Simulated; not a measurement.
# ZnH2O2 at 4 levels of theory: results, times and hardware

ZnH2O2 has 5 atoms, and is taken here with a charge of −1 and with spin multiplicity 2. A run at the CCSD(T)/def2-TZVPD level (149 basis functions) needed 81 s, on 4 threads of an Arm Neoverse V1, building on an earlier run. Every run below took under five minutes.

Neighbour distances: Zn–O 1.78 Å, O–H 0.97 Å. Single points, computed with an electronic-structure code. Settings: def2-TZVPD (149 functions); unrestricted. Each run used 4 threads of an Arm Neoverse V1.
- PBE-D4 (no search from other starts; started from an earlier run): 3.3 s; energy −1930.73158 hartree
- r²SCAN-D4 (no search from other starts; started from an earlier run): 6.0 s; energy −1931.06121 hartree
- PBE0-D4: 11 s; energy −1930.73642 hartree
- CCSD(T) (11 frozen orbitals; no search from other starts; started from an earlier run): 81 s; energy −1929.68913 hartree, correlation energy −0.92730 hartree

No ratio to PBE-D4 is drawn for r²SCAN-D4, PBE0-D4 or CCSD(T), because of different settings or a start from an earlier run. The highest filled level lies above zero in at least one run, where the extra charge is then held only by the finite basis.

The CCSD(T) run was launched with `dft run in.yaml --threads 4 --pin off --events-out ev --progress --plain --max-ram 3916MiB`.

Each time is the wall time of a single run on a shared host, where other jobs can slow it. The times of the program are those of a development build of December 2026. Unless noted, its times include a search for a lower state from other starts. The results hold for the settings shown, and need not be converged.
